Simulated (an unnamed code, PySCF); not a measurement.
# How long does PBE0 take for C3H8SeSi?

C3H8SeSi (SMILES [SiH3][Se]C1CC1) has 13 atoms, and is taken here as neutral and with spin multiplicity 1. A TDDFT calculation at the PBE0/def2-SVPD level (189 basis functions) took 45 s in PySCF, on 1 thread of an Arm Neoverse N1.

Neighbour distances include: Si–Se 2.27 Å, C–Se 1.95 Å, C–C 1.49 to 1.50 Å, Si–H 1.45 to 1.46 Å. TDDFT calculations with polarisability, computed with PySCF 2.14.0 (with in-house routines). Settings: def2-SVPD (189 functions); density fitting. Hardware for each run: 1 thread of an Arm Neoverse N1.
- KT2 (6 singlets; continuum solvent, dichloromethane): 29 s; lowest singlet excitation 4.66 eV, HOMO–LUMO gap 4.53 eV
- PBE0 (6 singlets and 2 triplets; also fields on a grid): 45 s; lowest singlet excitation 4.93 eV, HOMO–LUMO gap 6.40 eV

No cost ratio is given, since the runs differ in settings.

Neighbour distances include: Si–Se 2.27 Å, C–Se 1.95 Å, C–C 1.49 to 1.50 Å, Si–H 1.45 to 1.46 Å. Single point, run with the unnamed code. Settings: def2-SVP (132 functions); no search from other starts; r²SCAN-D4 on 4 threads of an Arm Neoverse V1. Result: energy −2809.58158 hartree.

The r²SCAN-D4/def2-SVP run was launched with `dft run input.yaml --threads 4 --pin off --max-ram 7830MiB --events-out events.jsonl --progress --plain --runs-dir runs`.

Each time is the wall time of a single run on a shared host, where other jobs can slow it. The results hold for the settings shown, and need not be converged.
